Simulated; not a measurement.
# BH2Se: results and run times by method

BH2Se has 4 atoms, and is taken here with a charge of −1 and with spin multiplicity 1. A run at the CCSD(T)/def2-TZVPPD level (128 basis functions) finished in 19 s, on 2 threads of an Arm Neoverse V1.

Neighbour distances: B–Se 1.90 Å, Se–H 1.60 Å. Single points, run with an electronic-structure code. Settings: def2-TZVPPD (128 functions). Each run used 2 threads of an Arm Neoverse V1.

| Method | Energy (hartree) | Correlation energy (hartree) | HOMO–LUMO gap (eV) | Wall time | Notes |
| --- | --- | --- | --- | --- | --- |
| PBE-D4 | −2427.05310 | – | – | 4.0 s |  |
| r²SCAN-D4 | −2427.41780 | – | – | 8.0 s |  |
| B3LYP-D4 | −2427.49309 | – | – | 1.8 s |  |
| PBE0-D4 | −2427.12196 | – | 2.04 | 2.0 s |  |
| ωB97M-V | −2427.27838 | – | – | 8.5 s |  |
| CCSD(T) | −2425.94035 | −0.46392 | – | 19 s | 10 frozen orbitals |

With matching settings and hardware, r²SCAN-D4 took about 2.0 times as long as PBE-D4, ωB97M-V about 2.1 times and CCSD(T) about 4.6 times. The highest filled level lies above zero in at least one run, where the extra charge is then held only by the finite basis.

The CCSD(T) run was launched with `dft run in.yaml --threads 2 --pin off --events-out ev --progress --plain --max-ram 4352MiB`.

Times are wall-clock times, each measured once on a shared host, where other jobs can slow it. The times of the program are those of a development build of December 2026. Unless noted, its times include a search for a lower state from other starts. Results belong to these settings; their convergence is not shown here.
